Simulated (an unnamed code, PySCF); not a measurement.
# What PBE and MP2 cost for SnF3

SnF3 has 4 atoms, and is taken here as neutral and with spin multiplicity 2.

Neighbour distances: Sn–F 1.95 Å. Single points, computed with the unnamed code. Settings: def2-SVP (68 functions); unrestricted; core potential. Each run used 1 thread of an Arm Neoverse V2.

| Method | Energy (hartree) | Correlation energy (hartree) | Wall time | Notes |
| --- | --- | --- | --- | --- |
| PBE | −513.35750 | – | 2.0 s |  |
| SVWN5 | −511.41035 | – | 1.1 s |  |
| r²SCAN | −513.59285 | – | 5.4 s |  |
| HF | −511.46522 | – | 0.88 s |  |
| B3LYP | −513.70144 | – | 2.8 s |  |
| PBE0-D4 | −513.35449 | – | 3.0 s |  |
| ωB97M-V | −513.50873 | – | 14 s |  |
| B2PLYP | −513.14533 | – | 3.6 s | 7 frozen orbitals |
| MP2 | −512.12114 | −0.65592 | 1.0 s | 7 frozen orbitals |
| RPA@PBE | −512.37001 | −0.97977 | 4.5 s | 7 frozen orbitals |
| CCSD(T) | −512.13727 | −0.67204 | 9.3 s | 7 frozen orbitals |

No ratio to PBE is drawn for the higher levels, because of different settings or searches for a lower state. MP2 gives 98 % of the correlation energy of CCSD(T).

Another geometry was used too. Neighbour distances: Sn–F 1.91 Å. Single points, computed with PySCF 2.14.0. Settings: unrestricted; density fitting; core potential. Each one ran with 1 thread of an Intel Xeon Platinum 8488C (Sapphire Rapids).

| Method | Basis | Energy (hartree) | Correlation energy (hartree) | Dipole (D) | Notes |
| --- | --- | --- | --- | --- | --- |
| PBE-D4 | def2-TZVPP (143 functions) | −513.76422 | – | 2.81 |  |
| r²SCAN-D4 | def2-TZVPP (143 functions) | −514.00310 | – | 2.98 |  |
| B3LYP-D4 | def2-TZVPP (143 functions) | −514.11423 | – | 3.11 |  |
| B2PLYP | def2-TZVPP (143 functions) | −513.67632 | – | – | 7 frozen orbitals |
| MP2 | def2-QZVPP (253 functions) | −513.23034 | −1.33417 | – | 7 frozen orbitals |
| CCSD(T) | def2-SVP (68 functions) | −512.13695 | −0.66924 | – | 7 frozen orbitals |

The MP2/def2-QZVPP run was launched with `python input.py`.

Each time is the wall time of a single run on a shared host, where other jobs can slow it. The times of the unnamed code are those of a development build of December 2026. Unless noted, its times include a search for a lower state from other starts. The results hold for the settings shown, and need not be converged.
